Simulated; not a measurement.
# How long does CCSD(T) take for NbO2?

NbO2 has 3 atoms, and is taken here with a charge of −1 and with spin multiplicity 1. A run at the CCSD(T)/def2-TZVPPD level (136 basis functions) finished in 6.0 s, on 4 threads of an Arm Neoverse V2, building on an earlier run.

Neighbour distances: Nb–O 1.73 Å. Single points, computed with an electronic-structure code. Settings: no search from other starts; core potential; started from an earlier run. Each one ran with 4 threads of an Arm Neoverse V2.

| Method | Basis | Energy (hartree) | Correlation energy (hartree) | HOMO–LUMO gap (eV) | Wall time | Notes |
| --- | --- | --- | --- | --- | --- | --- |
| BLYP-D4 | def2-TZVPD (120 functions) | −207.59322 | – | 0.99 | 0.70 s |  |
| PBE-D4 | def2-TZVPD (120 functions) | −207.49237 | – | 1.00 | 0.70 s |  |
| r²SCAN-D4 | def2-TZVPD (120 functions) | −207.56046 | – | 1.21 | 1.6 s |  |
| BHLYP-D4 | def2-TZVPD (120 functions) | −207.39337 | – | 3.96 | 1.0 s |  |
| HSE06-D4 | def2-TZVPD (120 functions) | −207.41467 | – | 1.80 | 0.90 s |  |
| ωB97M-V | def2-TZVPD (120 functions) | −207.46247 | – | 5.91 | 2.9 s |  |
| MP2 | def2-TZVPD (120 functions) | −207.13187 | −0.93404 | – | 0.70 s | 2 frozen orbitals |
| RPA@PBE | def2-TZVPD (120 functions) | −207.44194 | −1.30345 | – | 2.2 s | 2 frozen orbitals |
| CCSD(T) | def2-TZVPPD (136 functions) | −207.19897 | −0.99553 | – | 6.0 s | 2 frozen orbitals |

No ratio to PBE-D4/def2-TZVPD is drawn for the higher levels, because of different settings or a start from an earlier run. The highest filled level lies above zero in at least one run, where the extra charge is then held only by the finite basis.

The CCSD(T)/def2-TZVPPD run was launched with `dft run in.yaml --threads 4 --pin off --events-out ev --progress --plain --max-ram 3916MiB`.

Times are wall-clock times, each measured once on a shared host, where other jobs can slow it. The times of the program are those of a development build of December 2026. The results hold for the settings shown, and need not be converged.
